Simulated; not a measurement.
# How long does MP2 take for Ta7?

Ta7 has 7 atoms, and is taken here with a charge of +1 and with spin multiplicity 5, which need not be its ground state. A run at the MP2/def2-TZVP level (280 basis functions) finished in 41 s, on 4 threads of an AMD EPYC 9R45 (Zen 5), building on an earlier run. Every run below took under five minutes.

Neighbour distances: Ta–Ta 2.53 to 4.18 Å. Single points, computed with an electronic-structure code. Settings: def2-TZVP (280 functions); unrestricted; no search from other starts; core potential; started from an earlier run. Each one ran with 4 threads of an AMD EPYC 9R45 (Zen 5).

| Method | Energy (hartree) | Correlation energy (hartree) | Wall time | Notes |
| --- | --- | --- | --- | --- |
| PBE-D4 | −399.12131 | – | 7.5 s |  |
| r²SCAN-D4 | −399.00792 | – | 50 s |  |
| HSE06-D4 | −398.71219 | – | 15 s |  |
| PBE0-D4 | −398.70883 | – | 68 s |  |
| MP2 | −396.72230 | −2.60318 | 41 s | no frozen orbitals |

No ratio to PBE-D4 is drawn for the higher levels, because of a start from an earlier run. ⟨S²⟩ of the unrestricted determinant reaches 10.62, against 6.00 for a pure spin state.

The MP2 run was launched with `dft run in.yaml --threads 4 --pin off --events-out ev --progress --plain --max-ram 4787MiB`.

Each time is the wall time of a single run on a shared host, where other jobs can slow it. The program was a development build of December 2026, and later builds may differ in speed. The results hold for the settings shown, and need not be converged.
